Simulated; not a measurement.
# What HF and r²SCAN cost for CH6CuSbSi

CH6CuSbSi (SMILES [CH3][SbH][Cu-][SiH2+]) has 10 atoms, and is taken here as neutral and with spin multiplicity 1. A run at the r²SCAN-D4/def2-SVP level (119 basis functions) took 6.0 s, on 2 threads of an Intel Xeon at 2.5 GHz (Skylake/Cascade Lake). Every run below took under a minute.

Neighbour distances include: Cu–Sb 2.61 Å, C–Sb 2.15 Å, Cu–Si 2.27 Å, Sb–H 1.66 Å. Single points, computed with an electronic-structure code. Hardware for each run: 2 threads of an Intel Xeon at 2.5 GHz (Skylake/Cascade Lake).

| Method | Basis | Energy (hartree) | Wall time | Notes |
| --- | --- | --- | --- | --- |
| r²SCAN-D4 | def2-SVP (119 functions) | −2211.60077 | 6.0 s | no search from other starts; core potential |
| HF | STO-3G (65 functions) | −8198.16918 | 11 s |  |

No ratio is drawn from the two times, since the runs differ in settings.

The r²SCAN-D4/def2-SVP run was launched with `dft run input.yaml --threads 2 --pin off --max-ram 4350MiB --events-out events.jsonl --progress --plain --runs-dir runs`.

Each time is the wall time of a single run on a shared host, where other jobs can slow it. The times of the program are those of a development build of December 2026. Unless noted, its times include a search for a lower state from other starts. The results hold for the settings shown, and need not be converged.
